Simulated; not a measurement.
# What HF and B3LYP cost for C2H3F3O

C2H3F3O (SMILES OCC(F)(F)F) has 9 atoms, and is taken here as neutral and with spin multiplicity 3, which need not be its ground state. A run at the B3LYP/6-31G* level (96 basis functions) finished in 23 s, on 1 thread of an Arm Neoverse V1.

Neighbour distances include: C–F 1.33 to 1.34 Å, C–O 1.39 Å, C–C 1.51 Å, O–H 0.96 Å. Single points, run with an electronic-structure code. Settings: unrestricted. Hardware for each run: 1 thread of an Arm Neoverse V1.

| Method | Basis | Energy (hartree) | Wall time |
| --- | --- | --- | --- |
| HF | 3-21G (60 functions) | −447.91917 | 1.8 s |
| B3LYP | 6-31G* (96 functions) | −452.46440 | 23 s |

No ratio is drawn from the two times, since the runs differ in settings.

The B3LYP/6-31G* run was launched with `dft run input.yaml --threads 1 --pin off --max-ram 3480MiB --events-out events.jsonl --progress --plain --runs-dir runs`.

Times are wall-clock times, each measured once on a host shared with other jobs, which makes it rough. The program was a development build of December 2026, and later builds may differ in speed. Unless noted, its times include a search for a lower state from other starts. Results belong to these settings; their convergence is not shown here.
